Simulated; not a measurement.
# What PBE and r²SCAN cost for Ti4C3

The system is a crystal of composition Ti4C3. A run at the r²SCAN level (7 atoms, 10×8×6 k mesh) needed 20 s, on 1 thread of an AMD EPYC 9R45 (Zen 5). Every run below took under a minute.

Cell: 7 atoms, space group Pmmm, edges of 3.066, 4.302 and 6.147 Å, angles of 90°, 11.58 Å³ per atom. Single points with forces and stress, computed with an electronic-structure code. Settings: no spin polarisation. Each one ran with 1 thread of an AMD EPYC 9R45 (Zen 5).
- PBE (plane waves to 420 eV with PAW; 8×6×4 mesh): 4.4 s; no gap, pressure 0.0 GPa, largest force 0.021 eV/Å
- r²SCAN (plane waves to 500 eV with PAW; 10×8×6 mesh): 20 s; no gap, pressure −1.1 GPa, largest force 0.068 eV/Å

No ratio is drawn from the two times, since the runs differ in settings.

The r²SCAN run was launched with `dft run input.yaml --threads 1 --pin off --max-ram 2560MiB --backend cpu --events-out ev --progress --plain --runs-dir out`.

Times are wall-clock times, each measured once on a shared host, where other jobs can slow it. The times of the program are those of a development build of December 2026. Results belong to these settings; their convergence is not shown here.
